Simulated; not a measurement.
# VAgSe2: results and run times by method

The system is a crystal of composition VAgSe2. A run at the r²SCAN+U level (4 atoms, 6×6×6 k mesh) took 42 s, on 4 threads of an Arm Neoverse N1. Every run below took under a minute.

Cell: 4 atoms, space group R-3m, edges of 7.415 Å, angles of 30.4°, 23.19 Å³ per atom. Single points with forces, stress and populations, run with an electronic-structure code. Settings: a 6×6×6 k mesh; spin-polarised.

| Method | Basis | Gap (eV) | Pressure (GPa) | Largest force (eV/Å) | Net moment (μB) | Wall time | Hardware | Notes |
| --- | --- | --- | --- | --- | --- | --- | --- | --- |
| PBE+U | PAW, 420 eV | none | −0.4 | 1.255 | 2.85 | 28 s | 2 threads, Arm Neoverse N1 | U = 6 eV on V |
| r²SCAN+U | PAW, 500 eV | none | −2.7 | 1.085 | 2.31 | 42 s | 4 threads, Arm Neoverse N1 | U = 4 eV on V |

No cost ratio is given, since the runs differ in hardware and settings. The forces show that the atoms are well away from equilibrium.

The r²SCAN+U run was launched with `dft run input.yaml --threads 4 --pin off --max-ram 6144MiB --backend cpu --events-out ev --progress --plain --runs-dir out`.

Times are wall-clock times, each measured once on a host shared with other jobs, which makes it rough. The times of the program are those of a development build of December 2026. Results belong to these settings; their convergence is not shown here.
